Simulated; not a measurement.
# C4H8BF at 8 levels of theory: results, times and hardware

C4H8BF (SMILES BCC(C)=CF) has 14 atoms, and is taken here as neutral and with spin multiplicity 1. A run at the CCSD(T)/def2-TZVPP level (298 basis functions) needed 17 min, on 4 threads of an Arm Neoverse V2.

Neighbour distances include: C–F 1.33 Å, C–C 1.34 to 1.50 Å, B–C 1.57 Å, C–H 1.08 to 1.09 Å. Single points, computed with an electronic-structure code. Each one ran with 4 threads of an Arm Neoverse V2.

| Method | Basis | Energy (hartree) | Correlation energy (hartree) | HOMO–LUMO gap (eV) | Dipole (D) | Wall time | Notes |
| --- | --- | --- | --- | --- | --- | --- | --- |
| PBE-D4 | def2-TZVPP (298 functions) | −281.64916 | – | 4.34 | 2.24 | 3.3 s | also forces |
| r²SCAN-D4 | def2-TZVPP (298 functions) | −281.84220 | – | 4.79 | 2.25 | 6.0 s | also forces |
| B3LYP-D4 | def2-TZVPP (298 functions) | −282.02546 | – | 6.02 | 2.23 | 6.0 s | also forces |
| PBE0-D4 | def2-TZVPP (298 functions) | −281.67807 | – | 6.43 | – | 3.5 s |  |
| ωB97X-V | def2-TZVPP (298 functions) | −281.91278 | – | 10.84 | – | 9.5 s |  |
| B2PLYP | def2-TZVPP (298 functions) | −281.76591 | – | – | – | 8.0 s | 6 frozen orbitals |
| MP2 | def2-QZVPP (582 functions) | −281.42284 | −1.09950 | – | – | 40 s | 6 frozen orbitals |
| CCSD(T) | def2-TZVPP (298 functions) | −281.42665 | −1.11601 | – | – | 17 min | 6 frozen orbitals |

On like hardware and at like settings, r²SCAN-D4/def2-TZVPP took about 1.8 times as long as PBE-D4/def2-TZVPP, and B3LYP-D4/def2-TZVPP about 1.8 times. No ratio to PBE-D4/def2-TZVPP is drawn for the other higher levels, since the runs differ in settings.

The CCSD(T)/def2-TZVPP run was launched with `dft run in.yaml --threads 4 --pin off --events-out ev --progress --plain --max-ram 10444MiB`.

Times are wall-clock times, each measured once on a shared host, where other jobs can slow it. The program was a development build of December 2026, and later builds may differ in speed. Unless noted, its times include a search for a lower state from other starts. Results belong to these settings; their convergence is not shown here.
